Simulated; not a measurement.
# AuSi at 13 levels of theory: results, times and hardware

AuSi has 2 atoms, and is taken here with a charge of +1 and with spin multiplicity 1. A run at the CCSDT(Q)/def2-SVP level (50 basis functions) finished in 49 s, on 1 thread of an AMD EPYC 9B14.

Neighbour distances: Au–Si 2.29 Å. Single points, computed with an electronic-structure code. Settings: def2-SVP (50 functions); unrestricted; core potential. Each run used 1 thread of an AMD EPYC 9B14.

| Method | Energy (hartree) | Correlation energy (hartree) | Wall time | Notes |
| --- | --- | --- | --- | --- |
| PBE | −424.70997 | – | 1.8 s |  |
| B97M-V | −424.71827 | – | 8.5 s |  |
| r²SCAN | −424.83665 | – | 2.4 s |  |
| HF | −423.33064 | – | 1.8 s |  |
| B3LYP | −424.87915 | – | 1.3 s |  |
| PBE0 | −424.67841 | – | 1.4 s |  |
| ωB97M-V | −424.70530 | – | 5.5 s |  |
| PBE-QIDH | −424.33609 | – | 4.4 s | 9 frozen orbitals |
| MP2 | −423.65374 | −0.32310 | 1.9 s | 9 frozen orbitals |
| RPA@PBE | −423.78619 | −0.49737 | 3.5 s | 9 frozen orbitals |
| CCSD | −423.73687 | −0.40623 | 11 s | 5 frozen orbitals |
| CCSD(T) | −423.67467 | −0.34403 | 9.5 s | 9 frozen orbitals |
| CCSDT(Q) | −423.67607 | −0.34543 | 49 s | 9 frozen orbitals |

No ratio to PBE is drawn for the higher levels, because of searches for a lower state. ⟨S²⟩ of the unrestricted determinant reaches 0.37, against 0.00 for a pure spin state. CCSDT(Q) lies 1.40 millihartree below CCSD(T). The T1 diagnostic reaches 0.090, so coupled cluster is less dependable here than usual.

The CCSDT(Q) run was launched with `dft run in.yaml --threads 1 --pin off --events-out ev --progress --plain --max-ram 2393MiB`.

Times are wall-clock times, each measured once on a host shared with other jobs, which makes it rough. The program was a development build of December 2026, and later builds may differ in speed. Unless noted, its times include a search for a lower state from other starts. Results belong to these settings; their convergence is not shown here.
